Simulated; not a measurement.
# C4H10CaO at 2 levels of theory: results, times and hardware

C4H10CaO has 16 atoms, and is taken here as neutral and with spin multiplicity 1. A run at the r²SCAN-D4/def2-SVP level (144 basis functions) finished in 12 s, on 2 threads of an AMD EPYC (Zen 3).

Neighbour distances include: Ca–O 1.91 Å, Ca–C 2.78 to 3.01 Å, C–O 1.36 Å, C–C 1.53 to 1.54 Å. Single points, computed with an electronic-structure code. Each one ran with 2 threads of an AMD EPYC (Zen 3).

| Method | Basis | Energy (hartree) | Wall time | Notes |
| --- | --- | --- | --- | --- |
| r²SCAN-D4 | def2-SVP (144 functions) | −910.80658 | 12 s | no search from other starts |
| HF | STO-3G (48 functions) | −899.11496 | 1.6 s |  |

No cost ratio is given, since the runs differ in settings.

The r²SCAN-D4/def2-SVP run was launched with `dft run input.yaml --threads 2 --pin off --max-ram 4350MiB --events-out events.jsonl --progress --plain --runs-dir runs`.

Times are wall-clock times, each measured once on a shared host, where other jobs can slow it. The program was a development build of December 2026, and later builds may differ in speed. Unless noted, its times include a search for a lower state from other starts. The results hold for the settings shown, and need not be converged.
